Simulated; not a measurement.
What PBE and CCSD(T) cost for BSi2H4F

BSi2H4F has 8 atoms, and is taken here as neutral and with spin multiplicity 1. A run at the CCSD(T)/def2-TZVPP level (202 basis functions) took 51 s, on 2 threads of an Arm Neoverse V2. Every run below took under a minute.

Neighbour distances include: Si–Si 2.52 Å, Si–F 1.60 Å, B–Si 1.83 to 2.12 Å, Si–H 1.48 to 1.71 Å. Single points, run with an electronic-structure code. Settings: def2-TZVPP (202 functions). Each one ran with 2 threads of an Arm Neoverse V2.

Method     Energy (hartree)  Correlation energy (hartree)  HOMO–LUMO gap (eV)  Wall time  Notes
PBE-D4     −705.71150        –                             –                   2.3 s
r²SCAN-D4  −706.03079        –                             –                   5.5 s
B3LYP-D4   −706.19813        –                             –                   2.8 s
PBE0-D4    −705.76994        –                             5.03                3.1 s
ωB97M-V    −706.05703        –                             –                   11 s
CCSD(T)    −705.02524        −0.66742                      –                   51 s       12 frozen orbitals

With matching settings and hardware, r²SCAN-D4 took about 2.4 times as long as PBE-D4, ωB97M-V about 4.7 times and CCSD(T) about 22 times.

The CCSD(T) run was launched with:
    dft run in.yaml --threads 2 --pin off --events-out ev --progress --plain --max-ram 4352MiB

Times are wall-clock times, each measured once on a host shared with other jobs, which makes it rough. The program was a development build of December 2026, and later builds may differ in speed. Unless noted, its times include a search for a lower state from other starts. Results belong to these settings; their convergence is not shown here.
